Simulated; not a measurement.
# C2H3LiMgO: results and run times by method

C2H3LiMgO (SMILES [Li][Mg][O]C=C) has 8 atoms, and is taken here as neutral and with spin multiplicity 1. A run at the r²SCAN-D4/def2-SVP level (84 basis functions) needed 1.8 s, on 2 threads of an Arm Neoverse V1.

Neighbour distances include: Mg–O 1.74 Å, Li–Mg 2.49 Å, C–O 1.32 Å, C–C 1.33 Å. Single points, computed with an electronic-structure code. Hardware for each run: 2 threads of an Arm Neoverse V1.
- r²SCAN-D4 (def2-SVP, 84 functions; no search from other starts): 1.8 s; energy −360.53062 hartree
- HF (STO-3G, 32 functions): 0.12 s; energy −354.88345 hartree

No ratio is drawn from the two times, since the runs differ in settings.

The r²SCAN-D4/def2-SVP run was launched with `dft run input.yaml --threads 2 --pin off --max-ram 4350MiB --events-out events.jsonl --progress --plain --runs-dir runs`.

Times are wall-clock times, each measured once on a shared host, where other jobs can slow it. The program was a development build of December 2026, and later builds may differ in speed. Unless noted, its times include a search for a lower state from other starts. Results belong to these settings; their convergence is not shown here.
